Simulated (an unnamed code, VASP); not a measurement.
# CH2ClF at 4 levels of theory: results, times and hardware

The system is a crystal of composition CH2ClF. A run at the HSE06 level (10 atoms, 4×4×2 k mesh) took 20 min in VASP, with 1 MPI rank on an Intel Xeon (Emerald Rapids).

Starting cell: 10 atoms, space group P2_1, edges of 5.021, 4.148 and 6.768 Å, angles of 90°, 108.2° and 90°, 13.39 Å³ per atom. Relaxations of cell and atoms, run with the unnamed code. Settings: a 2×2×2 k mesh; no spin polarisation. Each one ran with 4 threads of an AMD EPYC 9R45 (Zen 5).

| Method | Basis | Relaxed volume (Å³/atom) | Gap (eV) |
| --- | --- | --- | --- |
| LDA | PAW (an earlier set), 420 eV | 11.62 | 5.73 |
| PBE | PAW (an earlier set), 420 eV | 17.20 | 6.12 |
| r²SCAN | PAW (an earlier set), 500 eV | 13.87 | 6.63 |

No ratio to PBE is drawn for r²SCAN, since the runs differ in settings.

Another cell: 10 atoms, space group P2_1, edges of 4.983, 4.202 and 6.897 Å, angles of 90°, 106.2° and 90°, 13.87 Å³ per atom. Single points with forces and stress, computed with VASP 6.6.1. Settings: no spin polarisation.

| Method | Basis | k mesh | Gap (eV) | Pressure (GPa) | Largest force (eV/Å) | Wall time | Hardware | Notes |
| --- | --- | --- | --- | --- | --- | --- | --- | --- |
| r²SCAN | PAW (C, Cl, F, H), 660 eV | 6×6×4 | 6.66 | 0.1 | 0.450 | 15 min | 1 MPI rank, AMD EPYC (Zen 5) | also fields on a grid |
| HSE06 | PAW (C, Cl, F, H), 520 eV | 4×4×2 | 7.82 | 0.0 | 0.430 | 20 min | 1 MPI rank, Intel Xeon (Emerald Rapids) | PRECFOCK = Fast |

No cost ratio is given, since the runs differ in hardware and settings. The times of r²SCAN and HSE06 include a first step with PBE, which took 3.3 min and 50 s.

Each step of the HSE06 run was launched with `mpirun -np 1 vasp_std > vasp.out`.

Each time is the wall time of a single run on a shared host, where other jobs can slow it. The unnamed code was a development build of December 2026. Gaps are read on the k mesh, which can miss the band edges. The 2×2×2 mesh is coarse, and a denser one would cost more. Results belong to these settings; their convergence is not shown here.
